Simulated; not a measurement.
C3HBrClNO at 3 levels of theory: results, times and hardware

C3HBrClNO (SMILES Clc1ncoc1Br) has 8 atoms, and is taken here as neutral and with spin multiplicity 1. A run at the CCSD(T)/def2-SVP level (125 basis functions) finished in 59 s, on 2 threads of an Intel Xeon at 2.5 GHz (Skylake/Cascade Lake). Every run below took under a minute.

Neighbour distances include: C–Br 1.84 Å, C–Cl 1.71 Å, C–O 1.36 Å, C–N 1.30 to 1.37 Å. Single points, run with an electronic-structure code. Each run used 2 threads of an Intel Xeon at 2.5 GHz (Skylake/Cascade Lake).

Method   Basis                       Energy (hartree)  Correlation energy (hartree)  Wall time  Notes
MP2      def2-TZVPP (259 functions)  −3276.82902       −1.35656                      32 s       19 frozen orbitals
CCSD(T)  def2-SVP (125 functions)    −3275.86413       −1.15196                      59 s       19 frozen orbitals

No ratio is drawn from the two times, since the runs differ in settings.

Another geometry was used too. Neighbour distances include: C–Br 1.85 Å, C–Cl 1.69 Å, C–O 1.34 to 1.35 Å, C–N 1.29 to 1.36 Å. Single point, run with an electronic-structure code. Settings: def2-SVP (125 functions); no search from other starts. r²SCAN-D4 took 4.2 s on 2 threads of an Intel Xeon at 2.5 GHz (Skylake/Cascade Lake). Result: energy −3278.41615 hartree, HOMO–LUMO gap 4.67 eV.

The CCSD(T)/def2-SVP run was launched with:
    dft run input.yaml --threads 2 --pin off --max-ram 5220MiB --events-out events.jsonl --progress --plain --runs-dir runs

Times are wall-clock times, each measured once on a host shared with other jobs, which makes it rough. The times of the program are those of a development build of December 2026. Unless noted, its times include a search for a lower state from other starts. Results belong to these settings; their convergence is not shown here.
